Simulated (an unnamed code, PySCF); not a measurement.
# RuNO3: results and run times by method

RuNO3 has 5 atoms, and is taken here with a charge of −2 and with spin multiplicity 2. A run at the PBE0-D3(BJ)/ma-def2-SVP level (107 basis functions) needed 64 s in PySCF, on 1 thread of an Arm Neoverse V2.

Neighbour distances: Ru–O 1.75 Å, Ru–N 1.67 Å. Single point, computed with the unnamed code. Settings: def2-SVP (87 functions); unrestricted; no search from other starts; core potential; ωB97 on 4 threads of an Arm Neoverse V2. Result: energy −374.82784 hartree.

Neighbour distances: Ru–O 1.75 Å, Ru–N 1.67 Å. Single point, run with PySCF 2.14.0 (with in-house routines). Settings: ma-def2-SVP (107 functions); unrestricted; density fitting; core potential. PBE0-D3(BJ) took 64 s on 1 thread of an Arm Neoverse V2. Result: energy −374.68131 hartree.

The highest filled level lies above zero in at least one run, where the extra charge is then held only by the finite basis.

The ωB97/def2-SVP run was launched with `dft run in.yaml --threads 4 --pin off --events-out ev --progress --plain --max-ram 3916MiB`.

Times are wall-clock times, each measured once on a host shared with other jobs, which makes it rough. The unnamed code was a development build of December 2026. The results hold for the settings shown, and need not be converged.
